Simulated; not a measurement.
# Timings for C2H5FO2Si: PBE, CCSD(T) and more

C2H5FO2Si (SMILES CO[Si]1(F)CO1) has 11 atoms, and is taken here as neutral and with spin multiplicity 1. A run at the CCSD(T)/def2-TZVPP level (267 basis functions) finished in 5.6 min, on 4 threads of an Arm Neoverse V1. Every run below took under ten minutes.

Neighbour distances include: Si–F 1.59 Å, Si–O 1.60 to 1.62 Å, Si–C 1.78 Å, C–O 1.41 to 1.53 Å. Single points, run with an electronic-structure code. Each run used 4 threads of an Arm Neoverse V1.

| Method | Basis | Energy (hartree) | Correlation energy (hartree) | HOMO–LUMO gap (eV) | Dipole (D) | Wall time | Notes |
| --- | --- | --- | --- | --- | --- | --- | --- |
| PBE-D4 | def2-TZVPP (267 functions) | −618.74566 | – | 5.68 | 2.46 | 3.0 s | also forces |
| r²SCAN-D4 | def2-TZVPP (267 functions) | −619.06516 | – | 6.40 | 2.56 | 6.0 s | also forces |
| PBE0-D4 | def2-TZVPP (267 functions) | −618.78003 | – | 8.10 | – | 3.7 s |  |
| ωB97M-V | def2-TZVPP (267 functions) | −619.12758 | – | 12.18 | 2.69 | 14 s | also forces |
| ωB97X-V | def2-TZVPP (267 functions) | −619.09524 | – | 12.64 | – | 9.5 s |  |
| B2PLYP | def2-TZVPP (267 functions) | −618.91180 | – | – | – | 7.0 s | 10 frozen orbitals |
| MP2 | def2-QZVPP (505 functions) | −618.27748 | −1.26017 | – | – | 29 s | 10 frozen orbitals |
| CCSD(T) | def2-TZVPP (267 functions) | −618.22859 | −1.23686 | – | – | 5.6 min | 10 frozen orbitals |

At the same numerical settings on the same kind of machine, r²SCAN-D4/def2-TZVPP took about 2.0 times as long as PBE-D4/def2-TZVPP, and ωB97M-V/def2-TZVPP about 4.5 times. No ratio to PBE-D4/def2-TZVPP is drawn for the other higher levels, since the runs differ in settings.

The CCSD(T)/def2-TZVPP run was launched with `dft run in.yaml --threads 4 --pin off --events-out ev --progress --plain --max-ram 10444MiB`.

Times are wall-clock times, each measured once on a shared host, where other jobs can slow it. The program was a development build of December 2026, and later builds may differ in speed. Unless noted, its times include a search for a lower state from other starts. The results hold for the settings shown, and need not be converged.
